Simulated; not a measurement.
# The cost of calculations on Zr31CoO63

The system is a supercell of composition Zr31CoO63 with a charge of +1 per cell. A run at the r²SCAN level (95 atoms, 1×1×1 k mesh) needed 1.7 min, on 8 threads of an Arm Neoverse V2. Every run below took under five minutes.

Cell: 95 atoms, edges of 10.241, 10.241 and 10.568 Å, angles of 90°, 11.67 Å³ per atom. Single points with forces, computed with an electronic-structure code. Settings: a 1×1×1 k mesh; spin-polarised; total moment held. Each run used 8 threads of an Arm Neoverse V2.

| Method | Basis | Gap (eV) | Largest force (eV/Å) | Net moment (μB) | Wall time | Notes |
| --- | --- | --- | --- | --- | --- | --- |
| PBE | PAW (an earlier set), 420 eV | 0.73 | 0.030 | 2.00 | 13 s | started from an earlier run |
| r²SCAN | PAW (an earlier set), 500 eV | 1.39 | – | 2.00 | 1.7 min |  |

No ratio is drawn from the two times, since the runs differ in settings.

The r²SCAN run was launched with `dft run input.yaml --threads 8 --pin off --max-ram 19783MiB --backend cpu --events-out ev --progress --plain --runs-dir out`.

Each time is the wall time of a single run on a shared host, where other jobs can slow it. The times of the program are those of a development build of December 2026. With spin, its times can include a search for a lower state. Gaps lie between the cell's highest filled and lowest empty level on the k mesh. Some runs may not have reached the lowest state. Results belong to these settings; their convergence is not shown here.
